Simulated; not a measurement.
# The cost of calculations on CH2BrClFGa

CH2BrClFGa has 7 atoms, and is taken here as neutral and with spin multiplicity 1. A run at the r²SCAN-D4/def2-SVP level (120 basis functions) finished in 1.2 s, on 2 threads of an Intel Xeon 6975P-C (Granite Rapids). Every run below took under ten seconds.

Neighbour distances include: Ga–Cl 2.69 Å, C–Br 1.93 Å, Ga–F 1.82 Å, C–Cl 1.79 Å. Single points, run with an electronic-structure code. Each one ran with 2 threads of an Intel Xeon 6975P-C (Granite Rapids).

| Method | Basis | Energy (hartree) | HOMO–LUMO gap (eV) | Wall time | Notes |
| --- | --- | --- | --- | --- | --- |
| r²SCAN-D4 | def2-SVP (120 functions) | −5097.47485 | 4.27 | 1.2 s | no search from other starts |
| HF | STO-3G (57 functions) | −5036.66214 | – | 1.4 s |  |

No cost ratio is given, since the runs differ in settings.

The r²SCAN-D4/def2-SVP run was launched with `dft run input.yaml --threads 2 --pin off --max-ram 4350MiB --events-out events.jsonl --progress --plain --runs-dir runs`.

Each time is the wall time of a single run on a shared host, where other jobs can slow it. The times of the program are those of a development build of December 2026. Unless noted, its times include a search for a lower state from other starts. The results hold for the settings shown, and need not be converged.
